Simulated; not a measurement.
# How long does G₀W₀@PBE take for HCl?

The system is a crystal of composition HCl. A run at the G₀W₀@PBE level (2 atoms, 6×6×6 k mesh) needed 23 min, on 2 threads of an Arm Neoverse V1.

Cell: 2 atoms, space group I4mm, edges of 3.739 Å, angles of 118.3°, 118.2° and 93.1°, 18.93 Å³ per atom. Single points, computed with an electronic-structure code. Settings: no spin polarisation.

| Method | Basis | k mesh | Gap (eV) | Pressure (GPa) | Largest force (eV/Å) | Wall time | Hardware | Notes |
| --- | --- | --- | --- | --- | --- | --- | --- | --- |
| PBE | PAW, 420 eV | 10×10×10 | 5.26 | 1.8 | 0.225 | 4.3 s | 2 threads, Arm Neoverse V1 | also forces, stress and bands on a path |
| r²SCAN | PAW, 500 eV | 6×6×6 | 5.90 | 0.5 | 0.044 | 2.2 s | 4 threads, Arm Neoverse N1 | also forces and stress |
| HF | PAW, 420 eV | 6×6×6 | 14.15 | 1.4 | 0.756 | 41 s | 2 threads, Arm Neoverse V1 | also forces, stress and bands on a path |
| HSE06 | PAW, 420 eV | 6×6×6 | 6.75 | 1.1 | 0.112 | 38 s | 2 threads, Arm Neoverse V1 | also forces, stress, bands on a path and fields on a grid |
| PBE0 | PAW, 420 eV | 6×6×6 | 7.50 | 1.0 | 0.119 | 35 s | 2 threads, Arm Neoverse V1 | also forces, stress and bands on a path |
| G₀W₀@HSE06 | PAW, 420 eV | 6×6×6 | 9.18 | – | – | 11 min | 2 threads, Intel Xeon at 2.5 GHz (Skylake/Cascade Lake) | 142 empty bands; screening to 140 eV; contour deformation |
| G₀W₀@LDA | PAW, 420 eV | 6×6×6 | 8.24 | – | – | 7.8 min | 2 threads, Intel Xeon at 2.5 GHz (Skylake/Cascade Lake) | 142 empty bands; screening to 140 eV; contour deformation |
| G₀W₀@PBE | PAW, 420 eV | 6×6×6 | 8.66 | – | – | 23 min | 2 threads, Arm Neoverse V1 | 280 empty bands; screening to 220 eV; contour deformation |

With matching settings and hardware, PBE0 took about 0.83 times as long as HF. A ratio under one can come from fewer iterations or a quieter host. No ratio to HF is drawn for the other higher levels, since the runs differ in hardware or settings. The 9.18 eV of G₀W₀@HSE06 is a quasiparticle gap; its starting point has 6.75 eV.

Another cell: 2 atoms, space group I4mm, edges of 3.720 Å, angles of 117.9°, 117.9° and 93.7°, 18.73 Å³ per atom. Single point, computed with an electronic-structure code. Settings: plane waves to 980 eV with norm-conserving potentials; a 4×4×4 k mesh; no spin polarisation. RPA@PBE (response to 350 eV, extrapolated) took 2.5 min on one NVIDIA H100 GPU and 2 threads of an AMD EPYC 7R13 (Zen 3). Result: correlation energy −6.220 eV/atom.

Starting cell: 2 atoms, edges of 3.835 Å, angles of 118.2°, 118° and 93.3°, 20.47 Å³ per atom. Relaxations of cell and atoms, run with an electronic-structure code. Settings: an 8×8×8 k mesh; no spin polarisation. Hardware for each run: 2 threads of an Arm Neoverse V1.

| Method | Basis | Relaxed volume (Å³/atom) | Gap (eV) | Wall time |
| --- | --- | --- | --- | --- |
| PBE-D4 | PAW, 420 eV | 20.68 | 5.22 | 5.4 s |
| r²SCAN+rVV10 | PAW, 500 eV | 18.93 | 5.83 | 30 s |

No ratio is drawn from the two times, since the runs differ in settings.

The G₀W₀@PBE run was launched with `dft run input.yaml --threads 2 --pin off --max-ram 2211MiB --backend cpu --events-out ev --progress --plain --runs-dir out`.

Times are wall-clock times, each measured once on a shared host, where other jobs can slow it. Other jobs may have used the GPU too. The times of the program are those of a development build of December 2026. Gaps are read on the k mesh, which can miss the band edges. Results belong to these settings; their convergence is not shown here.
